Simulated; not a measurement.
# NiAu3 at 2 levels of theory: results, times and hardware

The system is a crystal of composition NiAu3. A relaxation of cell and atoms at the r²SCAN level (4 atoms, 10×10×10 k mesh) needed 10 min, on 1 thread of an Arm Neoverse V1.

Starting cell: 4 atoms, space group Pm-3m, edges of 4.028 Å, angles of 90°, 16.34 Å³ per atom. Relaxations of cell and atoms, run with an electronic-structure code. Hardware for each run: 1 thread of an Arm Neoverse V1.

| Method | Basis | k mesh | Relaxed volume (Å³/atom) | Gap (eV) | Net moment (μB) | Wall time | Notes |
| --- | --- | --- | --- | --- | --- | --- | --- |
| PBE | PAW, 420 eV | 12×12×12 | 16.23 | none | – | 57 s | no spin polarisation |
| r²SCAN | PAW, 500 eV | 10×10×10 | 15.80 | none | 0.23 | 10 min | spin-polarised; also populations and fields on a grid |

No cost ratio is given, since the runs differ in settings.

The r²SCAN run was launched with `dft run input.yaml --threads 1 --pin off --max-ram 2560MiB --backend cpu --events-out ev --progress --plain --runs-dir out`.

Each time is the wall time of a single run on a shared host, where other jobs can slow it. The program was a development build of December 2026, and later builds may differ in speed. With spin, its times can include a search for a lower state. Some runs may not have reached the lowest state. The results hold for the settings shown, and need not be converged.
